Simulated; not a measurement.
# LiMn3O6: results and run times by method

The system is a crystal of composition LiMn3O6. A run at the r²SCAN level (10 atoms, 6×6×4 k mesh) took 1.7 min, on 2 threads of an Intel Xeon Platinum 8375C (Ice Lake). Every run below took under ten minutes.

Cell: 10 atoms, space group Cm, edges of 2.918, 5.028 and 7.117 Å, angles of 90.5°, 101.8° and 90°, 10.22 Å³ per atom. Single point with forces, stress, Bader charges, populations and fields on a grid, computed with an electronic-structure code. Settings: plane waves to 420 eV with PAW; a 10×6×10 k mesh; spin-polarised. PBE+U (U = 3.9 eV on Mn) took 7.8 min on 2 threads of an Arm Neoverse N1. Result: gap 0.34 eV, pressure −1.8 GPa, largest force 0.234 eV/Å, net moment 10.00 μB.

Another cell: 10 atoms, space group Cm, edges of 7.117, 7.117 and 5.028 Å, angles of 90.5°, 90.5° and 23.7°, 10.22 Å³ per atom. Single point with forces, stress and populations, run with an electronic-structure code. Settings: plane waves to 500 eV with PAW; a 6×6×4 k mesh; spin-polarised. r²SCAN took 1.7 min on 2 threads of an Intel Xeon Platinum 8375C (Ice Lake). Result: gap 0.29 eV, pressure −12.2 GPa, largest force 0.623 eV/Å, net moment 10.00 μB.

The forces show that the atoms are well away from equilibrium.

The r²SCAN run was launched with `dft run input.yaml --threads 2 --pin off --max-ram 5120MiB --backend cpu --events-out ev --progress --plain --runs-dir out`.

Times are wall-clock times, each measured once on a host shared with other jobs, which makes it rough. The program was a development build of December 2026, and later builds may differ in speed. With spin, its times can include a search for a lower state. Gaps are read on the k mesh, which can miss the band edges. Some runs may not have reached the lowest state. Results belong to these settings; their convergence is not shown here.
